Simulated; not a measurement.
# The cost of calculations on C7H6N2

C7H6N2 (SMILES C#Cn1cc(C=C)cn1) has 15 atoms, and is taken here as neutral and with spin multiplicity 1. A run at the r²SCAN-D4/def2-SVP level (156 basis functions) finished in 10 s, on 2 threads of an AMD EPYC (Zen 3). Every run below took under a minute.

Neighbour distances: N–N 1.34 Å, C–N 1.31 to 1.36 Å, C–C 1.20 to 1.44 Å, C–H 1.05 to 1.08 Å. Single points, computed with an electronic-structure code. Each one ran with 2 threads of an AMD EPYC (Zen 3).
- r²SCAN-D4 (def2-SVP, 156 functions; no search from other starts): 10 s; energy −379.22617 hartree, HOMO–LUMO gap 3.99 eV
- HF (STO-3G, 51 functions): 1.5 s; energy −372.62764 hartree

No ratio is drawn from the two times, since the runs differ in settings.

The r²SCAN-D4/def2-SVP run was launched with `dft run input.yaml --threads 2 --pin off --max-ram 5220MiB --events-out events.jsonl --progress --plain --runs-dir runs`.

Times are wall-clock times, each measured once on a shared host, where other jobs can slow it. The times of the program are those of a development build of December 2026. Unless noted, its times include a search for a lower state from other starts. The results hold for the settings shown, and need not be converged.
